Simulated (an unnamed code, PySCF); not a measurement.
# How long does MP2 take for C3H8Si2?

C3H8Si2 (SMILES C=C1[SiH2]C[SiH2]1) has 13 atoms, and is taken here as neutral and with spin multiplicity 1. A run at the MP2/6-311G** level (154 basis functions) finished in 1.7 min in PySCF, on 1 thread of an Intel Xeon at 2.7 GHz.

Neighbour distances: Si–C 1.91 to 1.92 Å, C–C 1.32 Å, Si–H 1.47 Å, C–H 1.08 to 1.09 Å. Single points with forces, computed with PySCF 2.14.0. Hardware for each run: 1 thread of an Intel Xeon at 2.7 GHz.

| Method | Basis | Energy (hartree) | Correlation energy (hartree) | HOMO–LUMO gap (eV) | Dipole (D) | Wall time | Notes |
| --- | --- | --- | --- | --- | --- | --- | --- |
| PBE | pcseg-1 (118 functions) | −697.56353 | – | 4.58 | 0.10 | 97 s |  |
| HF | def2-SVP (118 functions) | −695.82340 | – | 13.02 | 0.31 | 25 s |  |
| B3LYP | 6-31G* (99 functions) | −698.08367 | – | 6.50 | 0.08 | 66 s | Cartesian functions |
| PBE0 | def2-SVP (118 functions) | −697.41759 | – | 6.69 | 0.15 | 82 s |  |
| MP2 | 6-311G** (154 functions) | −696.75655 | −0.62556 | – | – | 1.7 min | 13 frozen orbitals |

On like hardware and at like settings, PBE0/def2-SVP took about 3.3 times as long as HF/def2-SVP. No ratio to HF/def2-SVP is drawn for B3LYP/6-31G* or MP2/6-311G**, since the runs differ in settings.

Neighbour distances: Si–C 1.91 to 1.92 Å, C–C 1.32 Å, Si–H 1.47 Å, C–H 1.08 to 1.09 Å. Single point, computed with the unnamed code. Settings: def2-SVP (118 functions); no search from other starts. r²SCAN-D4 result: energy −697.68196 hartree.

The MP2/6-311G** run was launched with `OMP_NUM_THREADS=1 python job.py`.

Each time is the wall time of a single run on a shared host, where other jobs can slow it. Results belong to these settings; their convergence is not shown here.
